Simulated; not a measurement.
# Timings for CH3Al2FGe: HF and r²SCAN

CH3Al2FGe has 8 atoms, and is taken here as neutral and with spin multiplicity 1. A run at the r²SCAN-D4/def2-SVP level (111 basis functions) finished in 1.6 s, on 2 threads of an Arm Neoverse V2. Every run below took under ten seconds.

Neighbour distances include: Ge–C 1.82 Å, Al–Al 2.50 Å, Al–F 1.66 Å, Al–C 1.96 Å. Single points, run with an electronic-structure code. Each run used 2 threads of an Arm Neoverse V2.
- r²SCAN-D4 (def2-SVP, 111 functions; no search from other starts): 1.6 s; energy −2700.94465 hartree
- HF (STO-3G, 49 functions): 0.24 s; energy −2666.83602 hartree

No cost ratio is given, since the runs differ in settings.

The r²SCAN-D4/def2-SVP run was launched with `dft run input.yaml --threads 2 --pin off --max-ram 4350MiB --events-out events.jsonl --progress --plain --runs-dir runs`.

Times are wall-clock times, each measured once on a host shared with other jobs, which makes it rough. The program was a development build of December 2026, and later builds may differ in speed. Unless noted, its times include a search for a lower state from other starts. The results hold for the settings shown, and need not be converged.
